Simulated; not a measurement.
# C7H8O2: results and run times by method

C7H8O2 has 17 atoms, and is taken here with a charge of +1 and with spin multiplicity 2. A run at the CCSD(T)/def2-TZVPP level (391 basis functions) finished in 8.3 min, on one NVIDIA H100 GPU and 2 threads of an AMD EPYC 7R13 (Zen 3).

Neighbour distances: C–O 1.36 to 1.37 Å, C–C 1.38 to 1.49 Å, O–H 0.96 Å, C–H 1.08 to 1.09 Å. Single points, run with an electronic-structure code. Settings: unrestricted. Each one ran with one NVIDIA H100 GPU and 2 threads of an AMD EPYC 7R13 (Zen 3).

| Method | Basis | Energy (hartree) | Correlation energy (hartree) | Wall time | Notes |
| --- | --- | --- | --- | --- | --- |
| PBE-D4 | def2-TZVPP (391 functions) | −421.40184 | – | 8.0 s |  |
| r²SCAN-D4 | def2-TZVPP (391 functions) | −421.66904 | – | 13 s |  |
| B3LYP-D4 | def2-TZVPP (391 functions) | −421.91976 | – | 14 s |  |
| PBE0-D4 | def2-TZVPP (391 functions) | −421.41957 | – | 13 s |  |
| ωB97M-V | def2-TZVPP (391 functions) | −421.73199 | – | 13 s |  |
| B2PLYP | def2-TZVPP (391 functions) | −421.54803 | – | 12 s | 9 frozen orbitals |
| MP2 | def2-QZVPP (753 functions) | −421.02148 | −1.63446 | 20 s | 9 frozen orbitals |
| CCSD(T) | def2-TZVPP (391 functions) | −421.02396 | −1.65492 | 8.3 min | 9 frozen orbitals |

No ratio to PBE-D4/def2-TZVPP is drawn for the higher levels, because of different settings or searches for a lower state. ⟨S²⟩ of the unrestricted determinant reaches 0.99, against 0.75 for a pure spin state.

The CCSD(T)/def2-TZVPP run was launched with `dft run in.yaml --threads 2 --pin off --events-out ev --progress --plain --max-ram 22528MiB --backend cuda --devices 0, --max-vram 18GiB`.

Each time is the wall time of a single run on a shared host, where other jobs can slow it. Other jobs may have used the GPU too. The times of the program are those of a development build of December 2026. Unless noted, its times include a search for a lower state from other starts. The results hold for the settings shown, and need not be converged.
